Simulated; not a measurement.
# AlBH3Br: results and run times by method

AlBH3Br has 6 atoms, and is taken here as neutral and with spin multiplicity 1. A run at the CCSD(T)/def2-TZVPP level (163 basis functions) needed 40 s, on 2 threads of an Arm Neoverse V1. Every run below took under a minute.

Neighbour distances: Al–Br 2.27 Å, Al–B 2.11 Å, Al–H 1.58 Å, B–H 1.20 Å. Single points, run with an electronic-structure code. Settings: def2-TZVPP (163 functions). Each run used 2 threads of an Arm Neoverse V1.
- PBE-D4: 2.0 s; energy −2842.68861 hartree
- r²SCAN-D4: 4.3 s; energy −2843.20044 hartree
- B3LYP-D4: 4.9 s; energy −2843.33128 hartree
- PBE0-D4: 4.2 s; energy −2842.81333 hartree, HOMO–LUMO gap 4.99 eV
- ωB97M-V: 12 s; energy −2843.08130 hartree
- CCSD(T) (15 frozen orbitals): 40 s; energy −2841.30374 hartree, correlation energy −0.49558 hartree

At the same numerical settings on the same kind of machine, r²SCAN-D4 took about 2.1 times as long as PBE-D4, ωB97M-V about 5.8 times and CCSD(T) about 20 times.

The CCSD(T) run was launched with `dft run in.yaml --threads 2 --pin off --events-out ev --progress --plain --max-ram 4352MiB`.

Each time is the wall time of a single run on a host shared with other jobs, which makes it rough. The program was a development build of December 2026, and later builds may differ in speed. Unless noted, its times include a search for a lower state from other starts. The results hold for the settings shown, and need not be converged.
